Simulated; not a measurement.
# Timings for C2HBSi: HF and r²SCAN

C2HBSi (SMILES [C][C][B][SiH]) has 5 atoms, and is taken here as neutral and with spin multiplicity 3, which need not be its ground state. A run at the r²SCAN-D4/def2-SVP level (65 basis functions) took 4.8 s, on 1 thread of an Intel Xeon at 2.5 GHz (Skylake/Cascade Lake).

Neighbour distances: B–Si 1.81 Å, C–C 1.27 Å, B–C 1.41 Å, Si–H 1.45 Å. Single points, computed with an electronic-structure code. Settings: unrestricted. Hardware for each run: 1 thread of an Intel Xeon at 2.5 GHz (Skylake/Cascade Lake).
- r²SCAN-D4 (def2-SVP, 65 functions; no search from other starts): 4.8 s; energy −390.63315 hartree
- HF (STO-3G, 25 functions): 1.6 s; energy −385.04253 hartree

No cost ratio is given, since the runs differ in settings. ⟨S²⟩ of the unrestricted determinant reaches 2.26, against 2.00 for a pure spin state.

The r²SCAN-D4/def2-SVP run was launched with `dft run input.yaml --threads 1 --pin off --max-ram 2610MiB --events-out events.jsonl --progress --plain --runs-dir runs`.

Times are wall-clock times, each measured once on a shared host, where other jobs can slow it. The program was a development build of December 2026, and later builds may differ in speed. Unless noted, its times include a search for a lower state from other starts. The results hold for the settings shown, and need not be converged.
